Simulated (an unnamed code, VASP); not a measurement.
# How long does HSE06 take for HgCdTe2?

The system is an interface cell of composition HgCdTe2. A run at the HSE06 level (4 atoms, 4×3×4 k mesh) needed 19 min in VASP, with 4 MPI ranks on an AMD EPYC 7R13 (Zen 3).

Cell: 4 atoms, edges of 4.589, 6.489 and 4.607 Å, angles of 90°. Single points with forces and stress, run with VASP 6.6.1. Settings: no spin polarisation.

| Method | Basis | k mesh | Gap (eV) | Largest force (eV/Å) | Wall time | Hardware |
| --- | --- | --- | --- | --- | --- | --- |
| PBEsol | PAW (Cd, Hg, Te), 400 eV | 6×4×6 | 0.02 | 0.003 | 62 s | 1 MPI rank, Intel Xeon |
| r²SCAN | PAW (Cd, Hg, Te), 440 eV | 4×3×4 | 0.34 | 0.017 | 93 s | 1 MPI rank, Intel Xeon |
| HSE06 | PAW (Cd, Hg, Te), 400 eV | 4×3×4 | 0.67 | 0.034 | 19 min | 4 MPI ranks, AMD EPYC 7R13 (Zen 3) |

No ratio to PBEsol is drawn for r²SCAN or HSE06, since the runs differ in hardware or settings. The times of r²SCAN and HSE06 include a first step with PBE, which took 22 s and 20 s.

Another structure of this composition: 4 atoms, edges of 4.589, 4.589 and 6.513 Å, angles of 90°. Single point with forces, populations and analysis of states, run with the unnamed code. Settings: plane waves to 420 eV with PAW; a 4×4×2 k mesh; no spin polarisation. HSE06 result: gap 0.76 eV, largest force 0.033 eV/Å.

Each step of the HSE06 (VASP) run was launched with `mpirun -np 4 vasp_std > vasp.out`.

Each time is the wall time of a single run on a host shared with other jobs, which makes it rough. Gaps lie between the cell's highest filled and lowest empty level on the k mesh. Results belong to these settings; their convergence is not shown here.
